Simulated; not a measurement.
# Timings for Rb2ICl: PBE, G₀W₀@PBE and more

The system is a crystal of composition Rb2ICl. A run at the G₀W₀@PBE level (4 atoms, 4×4×4 k mesh) took 28 min, on 2 threads of an Arm Neoverse V1.

Cell: 4 atoms, space group R-3m, edges of 8.618 Å, angles of 33.2°, 42.79 Å³ per atom. Single points, computed with an electronic-structure code. Settings: no spin polarisation.
- PBE (plane waves to 420 eV with PAW; 6×6×6 mesh; also forces, stress and bands on a path): 5.6 s on 2 threads of an Arm Neoverse V1; gap 3.79 eV, pressure 0.5 GPa, largest force 0.019 eV/Å
- r²SCAN (plane waves to 500 eV with PAW; 6×6×6 mesh; also forces, stress and bands on a path): 12 s on 2 threads of an Arm Neoverse V1; gap 4.34 eV, pressure 0.0 GPa, largest force 0.002 eV/Å
- HSE06 (plane waves to 420 eV with PAW; 4×4×4 mesh; also forces, stress and bands on a path): 97 s on 4 threads of an Arm Neoverse V1; gap 4.79 eV, pressure 0.3 GPa, largest force 0.022 eV/Å
- G₀W₀@PBE (plane waves to 420 eV with PAW; 4×4×4 mesh; 643 empty bands; screening to 140 eV; contour deformation): 28 min on 2 threads of an Arm Neoverse V1; gap 6.06 eV

No ratio to PBE is drawn for r²SCAN, HSE06 or G₀W₀@PBE, since the runs differ in hardware or settings. The 6.06 eV of G₀W₀@PBE is a quasiparticle gap; its starting point has 3.79 eV.

The G₀W₀@PBE run was launched with `dft run input.yaml --threads 2 --pin off --max-ram 3686MiB --backend cpu --events-out ev --progress --plain --runs-dir out`.

Times are wall-clock times, each measured once on a shared host, where other jobs can slow it. The program was a development build of December 2026, and later builds may differ in speed. Gaps are read on the k mesh, which can miss the band edges. Results belong to these settings; their convergence is not shown here.
